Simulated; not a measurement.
Timings for CH5GeS: HF and r²SCAN

CH5GeS (SMILES [CH2][GeH2][SH]) has 8 atoms, and is taken here as neutral and with spin multiplicity 2. A run at the r²SCAN-D4/def2-SVP level (89 basis functions) finished in 2.7 s, on 2 threads of an Arm Neoverse V2. Every run below took under ten seconds.

Neighbour distances include: Ge–S 2.24 Å, Ge–C 1.90 Å, Ge–H 1.50 to 1.51 Å, S–H 1.33 Å. Single points, computed with an electronic-structure code. Settings: unrestricted. Hardware for each run: 2 threads of an Arm Neoverse V2.

Method     Basis                    Energy (hartree)  Wall time  Notes
r²SCAN-D4  def2-SVP (89 functions)  −2515.79289       2.7 s      no search from other starts
HF         STO-3G (37 functions)    −2485.23282       0.18 s

No ratio is drawn from the two times, since the runs differ in settings.

The r²SCAN-D4/def2-SVP run was launched with:
    dft run input.yaml --threads 2 --pin off --max-ram 4350MiB --events-out events.jsonl --progress --plain --runs-dir runs

Each time is the wall time of a single run on a host shared with other jobs, which makes it rough. The program was a development build of December 2026, and later builds may differ in speed. Unless noted, its times include a search for a lower state from other starts. Results belong to these settings; their convergence is not shown here.
